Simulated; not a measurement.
# Timings for CuGaNH4S: r²SCAN, CCSD(T) and more

CuGaNH4S (SMILES [NH3+][Cu-][Ga+][SH]) has 8 atoms, and is taken here with a charge of +1 and with spin multiplicity 1. A run at the CCSD(T)/def2-SVP level (115 basis functions) took 17 s, on 2 threads of an Intel Xeon Platinum 8488C (Sapphire Rapids). Every run below took under a minute.

Neighbour distances include: Cu–Ga 2.26 Å, Ga–S 2.17 Å, Cu–N 1.96 Å, S–H 1.36 Å. Single points, computed with an electronic-structure code. Hardware for each run: 2 threads of an Intel Xeon Platinum 8488C (Sapphire Rapids).
- PBE0 (def2-TZVPD, 221 functions; also forces): 9.0 s; energy −4019.94029 hartree, HOMO–LUMO gap 5.41 eV
- MP2 (def2-TZVPP, 241 functions; 20 frozen orbitals): 9.3 s; energy −4017.90134 hartree, correlation energy −1.48205 hartree
- CCSD(T) (def2-SVP, 115 functions; 20 frozen orbitals): 17 s; energy −4016.66272 hartree, correlation energy −0.92360 hartree

No ratio to PBE0/def2-TZVPD is drawn for MP2/def2-TZVPP or CCSD(T)/def2-SVP, since the runs differ in settings.

Another geometry was used too. Neighbour distances include: Cu–Ga 2.37 Å, Ga–S 2.23 Å, Cu–N 2.02 Å, S–H 1.34 Å. Single point, computed with an electronic-structure code. Settings: def2-SVP (115 functions); no search from other starts. r²SCAN-D4 took 2.8 s on 2 threads of an Intel Xeon Platinum 8488C (Sapphire Rapids). Result: energy −4019.86979 hartree, HOMO–LUMO gap 3.37 eV.

The CCSD(T)/def2-SVP run was launched with `dft run input.yaml --threads 2 --pin off --max-ram 4350MiB --events-out events.jsonl --progress --plain --runs-dir runs`.

Each time is the wall time of a single run on a host shared with other jobs, which makes it rough. The program was a development build of December 2026, and later builds may differ in speed. Unless noted, its times include a search for a lower state from other starts. Results belong to these settings; their convergence is not shown here.
